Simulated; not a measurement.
# CH6NNbO2: results and run times by method

CH6NNbO2 (SMILES [CH3][Nb]([NH2])(=[O])[OH]) has 11 atoms, and is taken here as neutral and with spin multiplicity 1. A run at the CCSD(T)/def2-TZVPP level (264 basis functions) finished in 7.3 min, on 4 threads of an Arm Neoverse V1. Every run below took under ten minutes.

Neighbour distances include: Nb–O 1.70 to 1.90 Å, Nb–N 1.97 Å, Nb–C 2.16 Å, O–H 0.96 Å. Single points, run with an electronic-structure code. Settings: core potential. Each one ran with 4 threads of an Arm Neoverse V1.

| Method | Basis | Energy (hartree) | Correlation energy (hartree) | HOMO–LUMO gap (eV) | Dipole (D) | Wall time | Notes |
| --- | --- | --- | --- | --- | --- | --- | --- |
| BLYP-D4 | def2-TZVPP (264 functions) | −304.12343 | – | 4.44 | – | 2.6 s |  |
| revPBE-D4 | def2-TZVPP (264 functions) | −304.18346 | – | 4.48 | – | 2.5 s |  |
| B97M-V | def2-TZVPP (264 functions) | −304.13401 | – | 5.04 | – | 13 s |  |
| r²SCAN-D4 | def2-TZVPP (264 functions) | −304.09136 | – | 4.91 | 2.48 | 6.5 s | also forces |
| HSE06-D4 | def2-TZVPP (264 functions) | −303.88011 | – | 5.94 | – | 3.8 s |  |
| PBE0-D4 | def2-TZVPP (264 functions) | −303.89337 | – | 6.73 | – | 3.6 s |  |
| r²SCAN0-D4 | def2-TZVPP (264 functions) | −303.99308 | – | 7.04 | – | 6.5 s |  |
| B2PLYP | def2-TZVPP (264 functions) | −303.92336 | – | – | – | 7.5 s | 4 frozen orbitals |
| MP2 | def2-QZVPP (489 functions) | −303.64223 | −1.47299 | – | – | 44 s | 4 frozen orbitals |
| RPA@PBE | def2-TZVPP (264 functions) | −304.11455 | −2.04270 | – | – | 8.0 s | 4 frozen orbitals |
| CCSD(T) | def2-TZVPP (264 functions) | −303.56673 | −1.41349 | – | – | 7.3 min | 4 frozen orbitals |

With matching settings and hardware, B2PLYP/def2-TZVPP took about 2.9 times as long as BLYP-D4/def2-TZVPP, RPA@PBE/def2-TZVPP about 3.1 times and CCSD(T)/def2-TZVPP about 170 times. No ratio to BLYP-D4/def2-TZVPP is drawn for r²SCAN-D4/def2-TZVPP or MP2/def2-QZVPP, since the runs differ in settings.

The CCSD(T)/def2-TZVPP run was launched with `dft run in.yaml --threads 4 --pin off --events-out ev --progress --plain --max-ram 10444MiB`.

Times are wall-clock times, each measured once on a shared host, where other jobs can slow it. The program was a development build of December 2026, and later builds may differ in speed. Unless noted, its times include a search for a lower state from other starts. The results hold for the settings shown, and need not be converged.
